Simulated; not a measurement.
# NiBi2 at 2 levels of theory: results, times and hardware

The system is a crystal of composition NiBi2. A relaxation of cell and atoms at the r²SCAN level (6 atoms, 8×8×8 k mesh) finished in 3.5 min, on 1 thread of an Intel Xeon 6975P-C (Granite Rapids). Every run below took under five minutes.

Starting cell: 6 atoms, space group Fd-3m, edges of 6.351 Å, angles of 60°, 30.19 Å³ per atom. Relaxation of cell and atoms, run with an electronic-structure code. Further output: populations. Settings: plane waves to 500 eV with PAW; an 8×8×8 k mesh; spin-polarised. r²SCAN took 3.5 min on 1 thread of an Intel Xeon 6975P-C (Granite Rapids). Result: relaxed volume 30.08 Å³/atom, no gap, net moment 2.29 μB.

Starting cell: 6 atoms, space group Fd-3m, edges of 6.127 Å, angles of 60°, 27.11 Å³ per atom. Relaxation of cell and atoms, computed with an electronic-structure code. Settings: plane waves to 420 eV with PAW; a 4×4×4 k mesh; no spin polarisation. PBE took 2.4 min on 1 thread of an Intel Xeon Platinum 8259CL (Cascade Lake). Result: relaxed volume 59.65 Å³/atom, no gap.

The r²SCAN run was launched with `dft run input.yaml --threads 1 --pin off --max-ram 2560MiB --backend cpu --events-out ev --progress --plain --runs-dir out`.

Each time is the wall time of a single run on a shared host, where other jobs can slow it. The times of the program are those of a development build of December 2026. With spin, its times can include a search for a lower state. Some runs may not have reached the lowest state. The results hold for the settings shown, and need not be converged.
